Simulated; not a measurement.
# BGeH5S: results and run times by method

BGeH5S has 8 atoms, and is taken here as neutral and with spin multiplicity 1. A run at the r²SCAN-D4/def2-SVP level (89 basis functions) needed 0.85 s, on 2 threads of an Intel Xeon 6975P-C (Granite Rapids). Every run below took under ten seconds.

Neighbour distances: Ge–S 2.24 Å, B–Ge 2.48 Å, S–H 1.33 Å, B–H 1.18 to 1.28 Å. Single points, run with an electronic-structure code. Each one ran with 2 threads of an Intel Xeon 6975P-C (Granite Rapids).

| Method | Basis | Energy (hartree) | HOMO–LUMO gap (eV) | Wall time | Notes |
| --- | --- | --- | --- | --- | --- |
| r²SCAN-D4 | def2-SVP (89 functions) | −2502.58130 | 3.80 | 0.85 s | no search from other starts |
| HF | STO-3G (37 functions) | −2472.14135 | – | 0.14 s |  |

No ratio is drawn from the two times, since the runs differ in settings.

The r²SCAN-D4/def2-SVP run was launched with `dft run input.yaml --threads 2 --pin off --max-ram 4350MiB --events-out events.jsonl --progress --plain --runs-dir runs`.

Each time is the wall time of a single run on a shared host, where other jobs can slow it. The program was a development build of December 2026, and later builds may differ in speed. Unless noted, its times include a search for a lower state from other starts. Results belong to these settings; their convergence is not shown here.
